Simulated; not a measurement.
# The cost of calculations on ZnGa7N7O

The system is a periodic cell of composition ZnGa7N7O. A run at the r²SCAN level (96 atoms, 1×1×1 shifted k mesh) needed 19 s, on one NVIDIA H100 GPU and 4 threads of an AMD EPYC 7R13 (Zen 3).

Cell: 96 atoms, space group P1, edges of 9.577, 11.071 and 10.392 Å, angles of 90°, 11.48 Å³ per atom. Single point with forces, populations and analysis of states, computed with an electronic-structure code. Settings: plane waves to 500 eV with PAW; a 1×1×1 shifted k mesh; no spin polarisation; symmetry off. r²SCAN took 19 s on one NVIDIA H100 GPU and 4 threads of an AMD EPYC 7R13 (Zen 3). Result: gap 2.50 eV, largest force 0.159 eV/Å.

Starting cell: 96 atoms, space group P1, edges of 9.565, 11.045 and 10.378 Å, angles of 90°, 11.42 Å³ per atom. Relaxation of the atoms and part of the cell, computed with an electronic-structure code. Further output: populations. Settings: plane waves to 420 eV with PAW; a 1×1×1 shifted k mesh; no spin polarisation; symmetry off. PBEsol took 26 s on one NVIDIA H100 GPU and 4 threads of an AMD EPYC 7R13 (Zen 3). Result: relaxed volume 11.48 Å³/atom, gap 2.11 eV.

The r²SCAN run was launched with `dft run in.yaml --threads 4 --pin off --max-ram 61750MiB --runs-dir r --events-out ev --progress --plain --backend cuda --devices 0, --max-vram 37GiB`.

Each time is the wall time of a single run on a host shared with other jobs, which makes it rough. Other jobs may have used the GPU too. The program was a development build of December 2026, and later builds may differ in speed. Gaps are read on the k mesh, which can miss the band edges. The results hold for the settings shown, and need not be converged.
